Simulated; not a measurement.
# What B97M-V and B2GP-PLYP cost for C2HFS

C2HFS (SMILES FC#CS) has 5 atoms, and is taken here as neutral and with spin multiplicity 3, which need not be its ground state. A run at the B2GP-PLYP/def2-TZVPD level (169 basis functions) took 8.0 s, on 2 threads of an Arm Neoverse V2. Every run below took under ten seconds.

Neighbour distances: C–S 1.68 Å, C–F 1.27 Å, C–C 1.20 Å, S–H 1.35 Å. Single point with forces, computed with an electronic-structure code. Settings: 6-31G* (62 functions); unrestricted. B97M-V took 6.5 s on 2 threads of an Arm Neoverse V2. Result: energy −574.39578 hartree, dipole 1.24 D.

Another geometry was used too. Neighbour distances: C–S 1.55 Å, C–F 1.17 Å, C–C 1.10 Å, S–H 1.24 Å. The geometry need not be a minimum. Single point, run with an electronic-structure code. Settings: def2-TZVPD (169 functions); unrestricted; density fitting. B2GP-PLYP (8 frozen orbitals) took 8.0 s on 2 threads of an Arm Neoverse V2. Result: energy −574.25284 hartree.

The B2GP-PLYP/def2-TZVPD run was launched with `dft run in.yaml --threads 2 --pin off --events-out ev --progress --plain --max-ram 4352MiB`.

Each time is the wall time of a single run on a host shared with other jobs, which makes it rough. The program was a development build of December 2026, and later builds may differ in speed. Unless noted, its times include a search for a lower state from other starts. The results hold for the settings shown, and need not be converged.
